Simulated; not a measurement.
# C2H5AlSi: results and run times by method

C2H5AlSi (SMILES [AlH2][C]1=C[SiH2]1) has 9 atoms, and is taken here as neutral and with spin multiplicity 1. A run at the CCSD(T)/def2-TZVPP level (216 basis functions) finished in 44 s, on 2 threads of an AMD EPYC 7B13 (Zen 3). Every run below took under a minute.

Neighbour distances include: Si–C 1.80 to 1.84 Å, Al–C 1.93 Å, C–C 1.34 Å, Si–H 1.48 Å. Single points, run with an electronic-structure code. Settings: def2-TZVPP (216 functions). Hardware for each run: 2 threads of an AMD EPYC 7B13 (Zen 3).

| Method | Energy (hartree) | Correlation energy (hartree) | HOMO–LUMO gap (eV) | Wall time | Notes |
| --- | --- | --- | --- | --- | --- |
| PBE-D4 | −610.70469 | – | – | 2.1 s |  |
| r²SCAN-D4 | −610.99485 | – | – | 3.9 s |  |
| B3LYP-D4 | −611.15884 | – | – | 2.8 s |  |
| PBE0-D4 | −610.76530 | – | 4.78 | 3.4 s |  |
| ωB97M-V | −611.01944 | – | – | 7.5 s |  |
| CCSD(T) | −610.03647 | −0.57547 | – | 44 s | 12 frozen orbitals |

At the same numerical settings on the same kind of machine, r²SCAN-D4 took about 1.9 times as long as PBE-D4, ωB97M-V about 3.7 times and CCSD(T) about 21 times.

The CCSD(T) run was launched with `dft run in.yaml --threads 2 --pin off --events-out ev --progress --plain --max-ram 4352MiB`.

Times are wall-clock times, each measured once on a shared host, where other jobs can slow it. The program was a development build of December 2026, and later builds may differ in speed. Unless noted, its times include a search for a lower state from other starts. The results hold for the settings shown, and need not be converged.
